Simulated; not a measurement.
Timings for GaAlHO: PBE, CCSDT(Q) and more

GaAlHO has 4 atoms, and is taken here as neutral and with spin multiplicity 6, which need not be its ground state. A run at the CCSDT(Q)/cc-pVDZ level (64 basis functions) took 5.7 min, on 1 thread of an Intel Xeon at 2.5 GHz. Every run below took under ten minutes.

Neighbour distances: Ga–Al 2.30 Å, Ga–O 1.72 Å, O–H 0.95 Å. Single points, computed with an electronic-structure code. Settings: cc-pVDZ (64 functions). Each run used 1 thread of an Intel Xeon at 2.5 GHz.

Method            Energy (hartree)  Correlation energy (hartree)  Wall time  Notes
PBE               −2242.25463       –                             41 s       unrestricted
B97M-V            −2242.30122       –                             2.4 min    unrestricted
r²SCAN            −2242.68758       –                             2.2 min    unrestricted
HF                −2240.31967       –                             46 s       unrestricted
B3LYP             −2242.81453       –                             42 s       unrestricted
PBE0              −2242.31332       –                             20 s       unrestricted
ωB97M-V           −2242.59427       –                             32 s       unrestricted
B2PLYP            −2242.14545       –                             14 s       20 frozen orbitals; unrestricted
RPA@PBE           −2240.72176       −0.48218                      44 s       20 frozen orbitals; unrestricted
SC-NEVPT2(13,11)  −2240.52759       –                             2.3 min    frozen core; restricted open-shell
BCCD(T)           −2240.58157       −0.26790                      2.4 min    20 frozen orbitals; restricted open-shell
CCSDT(Q)          −2240.58384       −0.27016                      5.7 min    20 frozen orbitals; restricted open-shell

No ratio to PBE is drawn for the higher levels, because of different settings or searches for a lower state. A busy host probably lengthened the run of HF.

The CCSDT(Q) run was launched with:
    dft run in.yaml --threads 1 --pin off --events-out ev --progress --plain --max-ram 2393MiB

Times are wall-clock times, each measured once on a shared host, where other jobs can slow it. The program was a development build of December 2026, and later builds may differ in speed. Unless noted, its times include a search for a lower state from other starts. Results belong to these settings; their convergence is not shown here.
